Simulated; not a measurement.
# Timings for Ta7SnO19: PBEsol, HSE06 and more

The system is a supercell of composition Ta7SnO19 with a charge of −1 per cell. A run at the HSE06 level (27 atoms, 1×1×1 shifted k mesh) took 36 s, on 8 threads of an Intel Xeon Platinum 8375C (Ice Lake), building on an earlier run. Every run below took under a minute.

Cell: 27 atoms, edges of 12.505, 6.727 and 13.272 Å, angles of 68.6°, 30.1° and 81.3°, 18.07 Å³ per atom. Single points with forces, run with an electronic-structure code. Settings: a 1×1×1 shifted k mesh; no spin polarisation. Each run used 8 threads of an Intel Xeon Platinum 8375C (Ice Lake).

| Method | Basis | Gap (eV) | Largest force (eV/Å) | Wall time | Notes |
| --- | --- | --- | --- | --- | --- |
| PBEsol | PAW (an earlier set), 550 eV | 2.43 | 0.030 | 6.3 s |  |
| r²SCAN | PAW (an earlier set), 500 eV | 2.78 | 0.229 | 7.2 s |  |
| HSE06 | PAW (an earlier set), 420 eV | 3.52 | 0.497 | 36 s | started from an earlier run; also populations and analysis of states |

No ratio to PBEsol is drawn for r²SCAN or HSE06, since the runs differ in settings.

The HSE06 run was launched with `dft run input.yaml --threads 8 --pin off --max-ram 19783MiB --backend cpu --events-out ev --progress --plain --runs-dir out`.

Times are wall-clock times, each measured once on a shared host, where other jobs can slow it. The program was a development build of December 2026, and later builds may differ in speed. Gaps lie between the cell's highest filled and lowest empty level on the k mesh. The 1×1×1 mesh is coarse, and a denser one would cost more. The results hold for the settings shown, and need not be converged.
